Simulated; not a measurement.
# The cost of calculations on C2H6ClFGe

C2H6ClFGe (SMILES FC[CH2][GeH2][Cl]) has 11 atoms, and is taken here as neutral and with spin multiplicity 1. A run at the CCSD(T)/def2-SVP level (122 basis functions) needed 24 s, on 2 threads of an Arm Neoverse V1. Every run below took under a minute.

Neighbour distances include: Ge–Cl 2.19 Å, Ge–C 1.97 Å, C–F 1.39 Å, C–C 1.52 Å. Single points, computed with an electronic-structure code. Hardware for each run: 2 threads of an Arm Neoverse V1.
- MP2 (def2-TZVPP, 267 functions; 17 frozen orbitals): 9.3 s; energy −2714.70558 hartree, correlation energy −1.04130 hartree
- CCSD(T) (def2-SVP, 122 functions; 17 frozen orbitals): 24 s; energy −2713.92410 hartree, correlation energy −0.89501 hartree

No cost ratio is given, since the runs differ in settings.

Another geometry was used too. Neighbour distances include: Ge–Cl 2.10 Å, Ge–C 2.00 Å, C–F 1.38 Å, C–C 1.51 Å. Single point, computed with an electronic-structure code. Settings: def2-SVP (122 functions); no search from other starts. r²SCAN-D4 took 2.7 s on 2 threads of an Arm Neoverse V1. Result: energy −2716.23450 hartree.

The CCSD(T)/def2-SVP run was launched with `dft run input.yaml --threads 2 --pin off --max-ram 4350MiB --events-out events.jsonl --progress --plain --runs-dir runs`.

Times are wall-clock times, each measured once on a host shared with other jobs, which makes it rough. The times of the program are those of a development build of December 2026. Unless noted, its times include a search for a lower state from other starts. The results hold for the settings shown, and need not be converged.
